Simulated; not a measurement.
# The cost of calculations on C4H7BrSi

C4H7BrSi (SMILES C#CC[SiH2]CBr) has 13 atoms, and is taken here as neutral and with spin multiplicity 1. A run at the r²SCAN-D4/def2-SVP level (141 basis functions) finished in 3.3 s, on 2 threads of an Intel Xeon Platinum 8259CL (Cascade Lake). Every run below took under ten seconds.

Neighbour distances include: C–Br 1.95 Å, Si–C 1.91 Å, C–C 1.20 to 1.44 Å, Si–H 1.46 to 1.47 Å. Single points, computed with an electronic-structure code. Hardware for each run: 2 threads of an Intel Xeon Platinum 8259CL (Cascade Lake).

| Method | Basis | Energy (hartree) | HOMO–LUMO gap (eV) | Wall time | Notes |
| --- | --- | --- | --- | --- | --- |
| r²SCAN-D4 | def2-SVP (141 functions) | −3019.56857 | 5.60 | 3.3 s | no search from other starts |
| HF | STO-3G (54 functions) | −2983.90809 | – | 0.71 s |  |

No ratio is drawn from the two times, since the runs differ in settings.

The r²SCAN-D4/def2-SVP run was launched with `dft run input.yaml --threads 2 --pin off --max-ram 5220MiB --events-out events.jsonl --progress --plain --runs-dir runs`.

Times are wall-clock times, each measured once on a shared host, where other jobs can slow it. The program was a development build of December 2026, and later builds may differ in speed. Unless noted, its times include a search for a lower state from other starts. The results hold for the settings shown, and need not be converged.
